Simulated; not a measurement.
# What HF and r²SCAN cost for AlBSiH3OF

AlBSiH3OF has 8 atoms, and is taken here as neutral and with spin multiplicity 1. A run at the r²SCAN-D4/def2-SVP level (93 basis functions) took 2.8 s, on 1 thread of an Arm Neoverse V1. Every run below took under ten seconds.

Neighbour distances include: Al–Si 2.50 Å, Si–F 1.65 Å, Al–O 1.76 Å, B–Si 1.99 Å. Single points, run with an electronic-structure code. Hardware for each run: 1 thread of an Arm Neoverse V1.
- r²SCAN-D4 (def2-SVP, 93 functions; no search from other starts): 2.8 s; energy −733.22356 hartree, HOMO–LUMO gap 2.15 eV
- HF (STO-3G, 36 functions): 0.24 s; energy −722.64771 hartree

No ratio is drawn from the two times, since the runs differ in settings.

The r²SCAN-D4/def2-SVP run was launched with `dft run input.yaml --threads 1 --pin off --max-ram 2610MiB --events-out events.jsonl --progress --plain --runs-dir runs`.

Each time is the wall time of a single run on a host shared with other jobs, which makes it rough. The times of the program are those of a development build of December 2026. Unless noted, its times include a search for a lower state from other starts. Results belong to these settings; their convergence is not shown here.
